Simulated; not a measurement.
# AlPH5Cl at 2 levels of theory: results, times and hardware

AlPH5Cl has 8 atoms, and is taken here as neutral and with spin multiplicity 1. A geometry optimisation at the PBE0-D4/def2-SVP level (79 basis functions) finished in 17 s, on 1 thread of an Arm Neoverse V2. Every run below took under a minute.

Neighbour distances at the start: Al–Cl 2.20 Å, P–H 1.43 Å, Al–H 1.58 Å. No bond of normal length joins AlH2Cl and PH3, which come within 2.58 Å. Geometry optimisation, computed with an electronic-structure code. Settings: def2-SVP (79 functions). PBE0-D4 took 17 s on 1 thread of an Arm Neoverse V2. Result: energy −1046.29415 hartree, dipole 1.83 D.

Neighbour distances at the start: Al–Cl 2.20 Å, P–H 1.43 to 1.44 Å, Al–H 1.59 Å. No bond of normal length joins AlH2Cl and PH3, which come within 2.58 Å. Geometry optimisation, run with an electronic-structure code. Settings: def2-SVP (79 functions). PBE took 18 s on 1 thread of an Arm Neoverse V1. Result: energy −1046.18800 hartree, dipole 1.81 D.

The PBE0-D4 run was launched with `dft run input.yaml --threads 1 --pin off --max-ram 2048MiB --backend cpu --events-out ev --progress --plain --runs-dir out`.

Times are wall-clock times, each measured once on a shared host, where other jobs can slow it. The times of the program are those of a development build of December 2026. Unless noted, its times include a search for a lower state from other starts. Results belong to these settings; their convergence is not shown here.
